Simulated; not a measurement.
# What PBE0 and CCSD(T) cost for CH3AlSiSn

CH3AlSiSn has 7 atoms, and is taken here as neutral and with spin multiplicity 1. A run at the CCSD(T)/def2-SVP level (91 basis functions) took 11 s, on 1 thread of an Arm Neoverse V1. Every run below took under a minute.

Neighbour distances include: Sn–Si 2.64 Å, Al–Sn 2.87 Å, Al–Si 2.83 Å, Si–C 1.95 Å. Single points, run with an electronic-structure code. Settings: core potential. Each one ran with 1 thread of an Arm Neoverse V1.
- PBE0 (def2-TZVPD, 206 functions; also forces): 16 s; energy −785.85360 hartree, HOMO–LUMO gap 2.87 eV, dipole 1.50 D
- MP2 (def2-TZVPP, 207 functions; 15 frozen orbitals): 12 s; energy −784.45940 hartree, correlation energy −0.67937 hartree
- CCSD(T) (def2-SVP, 91 functions; 15 frozen orbitals): 11 s; energy −784.00276 hartree, correlation energy −0.45729 hartree

No ratio to PBE0/def2-TZVPD is drawn for MP2/def2-TZVPP or CCSD(T)/def2-SVP, since the runs differ in settings.

The CCSD(T)/def2-SVP run was launched with `dft run input.yaml --threads 1 --pin off --max-ram 2610MiB --events-out events.jsonl --progress --plain --runs-dir runs`.

Each time is the wall time of a single run on a host shared with other jobs, which makes it rough. The times of the program are those of a development build of December 2026. Unless noted, its times include a search for a lower state from other starts. Results belong to these settings; their convergence is not shown here.
